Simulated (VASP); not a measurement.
# Li2O at 2 levels of theory: results, times and hardware

The system is a periodic cell of composition Li2O. A run at the r²SCAN level (24 atoms, 4×4×4 k mesh) finished in 2.0 h in VASP, with 1 MPI rank on a virtual AMD Turin.

Cell: 24 atoms, space group Fm-3m, edges of 6.477 Å, angles of 60°, 8.01 Å³ per atom. Single point, run with VASP 6.6.1. Settings: plane waves to 520 eV with PAW (Li_sv, O); a 3×3×3 k mesh; no spin polarisation. PBEsol took 3.3 min with 1 MPI rank on an AMD EPYC 7R43 (Zen 3). Result: gap 4.86 eV.

Another cell: 24 atoms, space group P1, edges of 6.467 Å, angles of 60°, 7.97 Å³ per atom. Single point with forces and stress, run with VASP 6.6.1. Settings: plane waves to 720 eV with PAW (Li_sv, O); a 4×4×4 k mesh; no spin polarisation. r²SCAN took 2.0 h with 1 MPI rank on a virtual AMD Turin. Result: gap 5.07 eV, pressure 3.6 GPa, largest force 3.409 eV/Å.

The forces show that the atoms are well away from equilibrium. The time of r²SCAN includes a first step with PBE, which took 27 min. A busy host probably lengthened the run of r²SCAN.

Each step of the r²SCAN run was launched with `mpirun -np 1 vasp_std > vasp.out`.

Times are wall-clock times, each measured once on a shared host, where other jobs can slow it. Gaps are read on the k mesh, which can miss the band edges. Results belong to these settings; their convergence is not shown here.
